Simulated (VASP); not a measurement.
# Timings for H2Te: PBE, HSE06 and more

The system is H2Te in a periodic box. A run at the HSE06-D3(BJ) level (3 atoms, 1×1×1 k mesh) needed 2.1 min in VASP, with 1 MPI rank on an Intel Xeon Platinum 8559C (Emerald Rapids).

Cell: 3 atoms, edges of 11.000, 11.000 and 10.000 Å, angles of 90°. Single points with forces, computed with VASP 6.6.1. Settings: a 1×1×1 k mesh; no spin polarisation.

| Method | Basis | Gap (eV) | Largest force (eV/Å) | Wall time | Hardware | Notes |
| --- | --- | --- | --- | --- | --- | --- |
| PBE | PAW (H, Te), 520 eV | 3.96 | 0.496 | 1.7 min | 1 MPI rank, Intel Xeon Platinum 8559C (Emerald Rapids) | also stress |
| SCAN | PAW (H, Te), 440 eV | 4.42 | 0.138 | 3.6 min | 1 MPI rank, Intel Xeon Platinum 8175M (Skylake) |  |
| HSE06-D3(BJ) | PAW (H_s, Te), 400 eV | 5.09 | 0.041 | 2.1 min | 1 MPI rank, Intel Xeon Platinum 8559C (Emerald Rapids) | PRECFOCK = Fast; also stress |

No ratio to PBE is drawn for SCAN or HSE06-D3(BJ), since the runs differ in hardware or settings. The time of HSE06-D3(BJ) includes a first step with PBE, which took 54 s.

Another structure of this composition, at the start: 3 atoms, edges of 11.000, 11.500 and 12.000 Å, angles of 90°. Relaxation of the atoms, computed with VASP 6.6.1. Settings: plane waves to 520 eV with PAW (H, Te); a 1×1×1 k mesh; no spin polarisation. HSE06 took 2.7 min on one NVIDIA H100 GPU and 1 MPI rank on an AMD EPYC 7R13 (Zen 3). Result: gap 5.06 eV.

The time of HSE06 includes a first step with PBE, which took 24 s.

Each step of the HSE06-D3(BJ) run was launched with `mpirun -np 1 vasp_gam > vasp.out`.

Times are wall-clock times, each measured once on a host shared with other jobs, which makes it rough. Other jobs may have used the GPU too. Gaps lie between the cell's highest filled and lowest empty level on the k mesh. The results hold for the settings shown, and need not be converged.
